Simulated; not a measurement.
# How long does r²SCAN take for WS2?

The system is a periodic cell of composition WS2. A run at the r²SCAN level (36 atoms, 2×2×2 shifted k mesh) took 5.2 s, on 8 threads of an AMD EPYC 7R43 (Zen 3). Every run below took under ten seconds.

Cell: 36 atoms, space group P6_3/mmc, edges of 6.363, 8.418 and 13.067 Å, angles of 90°, 90° and 100.9°, 19.09 Å³ per atom. Single point with forces and stress, computed with an electronic-structure code. Settings: plane waves to 500 eV with PAW; a 2×2×2 shifted k mesh; no spin polarisation. r²SCAN took 5.2 s on 8 threads of an AMD EPYC 7R43 (Zen 3). Result: gap 1.92 eV, pressure 0.1 GPa, largest force 0.031 eV/Å.

Another cell: 36 atoms, space group P6_3/mmc, edges of 6.254, 8.273 and 12.163 Å, angles of 90°, 90° and 100.9°, 17.16 Å³ per atom. Single point with forces, stress and fields on a grid, computed with an electronic-structure code. Settings: plane waves to 420 eV with PAW; a 2×2×2 shifted k mesh; no spin polarisation. LDA took 4.6 s on 4 threads of an Intel Xeon Platinum 8488C (Sapphire Rapids). Result: gap 1.56 eV, pressure 0.2 GPa, largest force 0.030 eV/Å.

The r²SCAN run was launched with `dft run input.yaml --threads 8 --pin off --max-ram 20480MiB --backend cpu --events-out ev --progress --plain --runs-dir out`.

Each time is the wall time of a single run on a host shared with other jobs, which makes it rough. The times of the program are those of a development build of December 2026. Gaps are read on the k mesh, which can miss the band edges. Results belong to these settings; their convergence is not shown here.
